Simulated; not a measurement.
# Timings for PtS: PBEsol and r²SCAN

The system is a periodic cell of composition PtS. A relaxation of cell and atoms at the r²SCAN+rVV10 level (4 atoms, 12×12×4 k mesh) finished in 3.1 min, on 2 threads of an AMD EPYC 7R13 (Zen 3). Every run below took under five minutes.

Starting cell: 4 atoms, edges of 3.615, 3.615 and 6.617 Å, angles of 90°, 90° and 119.9°, 18.74 Å³ per atom. Relaxation of cell and atoms, computed with an electronic-structure code. Settings: plane waves to 500 eV with PAW; a 12×12×4 k mesh; no spin polarisation. r²SCAN+rVV10 took 3.1 min on 2 threads of an AMD EPYC 7R13 (Zen 3). Result: relaxed volume 18.31 Å³/atom, no gap.

Starting cell: 4 atoms, space group Cmc2_1, edges of 3.744, 3.744 and 6.114 Å, angles of 90°, 90° and 119.4°, 18.67 Å³ per atom. Relaxation of cell and atoms, run with an electronic-structure code. Further output: fields on a grid. Settings: plane waves to 420 eV with PAW; a 6×6×4 k mesh; no spin polarisation. PBEsol took 28 s on 2 threads of an AMD EPYC 7R13 (Zen 3). Result: relaxed volume 18.74 Å³/atom, no gap.

The r²SCAN+rVV10 run was launched with `dft run input.yaml --threads 2 --pin off --max-ram 29491MiB --backend cpu --events-out ev --progress --plain --runs-dir out`.

Each time is the wall time of a single run on a host shared with other jobs, which makes it rough. The times of the program are those of a development build of December 2026. Results belong to these settings; their convergence is not shown here.
